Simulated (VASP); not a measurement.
# How long does r²SCAN take for NaBPb?

The system is a crystal of composition NaBPb. A run at the r²SCAN level (3 atoms, 8×8×8 k mesh) needed 67 s in VASP, with 1 MPI rank on an Intel Xeon Platinum 8488C (Sapphire Rapids). Every run below took under five minutes.

Cell: 3 atoms, space group F-43m, edges of 4.539 Å, angles of 60°, 22.05 Å³ per atom. Single points, run with VASP 6.6.1. Settings: an 8×8×8 k mesh; no spin polarisation. Each run used 1 MPI rank on an Intel Xeon Platinum 8488C (Sapphire Rapids).

| Method | Basis | Gap (eV) | Pressure (GPa) | Wall time | Notes |
| --- | --- | --- | --- | --- | --- |
| PBE | PAW (B, Na_pv, Pb_d), 500 eV | none | 1.0 | 18 s | also fields on a grid |
| r²SCAN | PAW (B, Na_pv, Pb_d), 550 eV | none | −0.2 | 67 s |  |

No ratio is drawn from the two times, since the runs differ in settings. The time of r²SCAN includes a first step with PBE, which took 17 s.

Starting cell: 3 atoms, space group F-43m, edges of 4.590 Å, angles of 60°, 22.79 Å³ per atom. Relaxation of cell and atoms, run with VASP 6.6.1. Settings: plane waves to 550 eV with PAW (B, Na_pv, Pb_d); a 6×6×6 k mesh; no spin polarisation. r²SCAN took 2.5 min with 1 MPI rank on an Intel Xeon Platinum 8488C (Sapphire Rapids). Result: relaxed volume 22.06 Å³/atom, no gap.

The time of r²SCAN includes a first relaxation with PBE, which took 17 s.

Each step of the r²SCAN (single point) run was launched with `mpirun -np 1 vasp_std > vasp.out`.

Times are wall-clock times, each measured once on a host shared with other jobs, which makes it rough. The results hold for the settings shown, and need not be converged.
